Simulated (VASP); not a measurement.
# How long does r²SCAN take for W2Pd2Se?

The system is a crystal of composition W2Pd2Se. A run at the r²SCAN level (10 atoms, 6×6×6 k mesh) finished in 21 min in VASP, with 1 MPI rank on an AMD EPYC (Zen 5).

Cell: 10 atoms, space group P-4, edges of 5.307, 5.307 and 5.847 Å, angles of 90°, 16.47 Å³ per atom. Single points with forces and stress, computed with VASP 6.6.1. Settings: a 6×6×6 k mesh; no spin polarisation. Hardware for each run: 1 MPI rank on an AMD EPYC (Zen 5).

| Method | Basis | Gap (eV) | Pressure (GPa) | Largest force (eV/Å) | Wall time | Notes |
| --- | --- | --- | --- | --- | --- | --- |
| PBE | PAW (Pd, Se, W_sv), 500 eV | none | 0.3 | 0.027 | 5.6 min | also fields on a grid |
| r²SCAN | PAW (Pd, Se, W_sv), 550 eV | none | −3.1 | 0.196 | 21 min |  |

No cost ratio is given, since the runs differ in settings. The time of r²SCAN includes a first step with PBE, which took 4.9 min.

Each step of the r²SCAN run was launched with `mpirun -np 1 vasp_std > vasp.out`.

Each time is the wall time of a single run on a shared host, where other jobs can slow it. The results hold for the settings shown, and need not be converged.
